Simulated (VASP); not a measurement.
# Sb: results and run times by method

The system is a crystal of composition Sb. A relaxation of cell and atoms at the r²SCAN level (1 atom, 8×8×8 k mesh) finished in 7.6 min in VASP, with 1 MPI rank on an Intel Xeon 6975P-C (Granite Rapids). Every run below took under ten minutes.

Starting cell: 1 atom, space group I4/mmm, edges of 3.578 Å, angles of 122.4°, 122.4° and 85.8°, 31.12 Å³ per atom. Relaxations of cell and atoms, run with VASP 6.6.1. Settings: plane waves to 600 eV with PAW (Sb); an 8×8×8 k mesh; no spin polarisation.

| Method | Relaxed volume (Å³/atom) | Gap (eV) | Wall time | Hardware |
| --- | --- | --- | --- | --- |
| PBE | 28.16 | none | 2.7 min | 1 MPI rank, AMD EPYC 7R43 (Zen 3) |
| PBEsol | 26.33 | none | 76 s | 1 MPI rank, Intel Xeon Platinum 8259CL (Cascade Lake) |
| r²SCAN | 28.00 | none | 7.6 min | 1 MPI rank, Intel Xeon 6975P-C (Granite Rapids) |

No ratio to PBE is drawn for r²SCAN, since the runs differ in hardware. The cell relaxes to 28.00 Å³ per atom with r²SCAN, against 28.16 with PBE. The time of r²SCAN includes a first step with PBE, which took 7.0 s.

Each step of the r²SCAN run was launched with `mpirun -np 1 vasp_std > vasp.out`.

Each time is the wall time of a single run on a host shared with other jobs, which makes it rough. The results hold for the settings shown, and need not be converged.
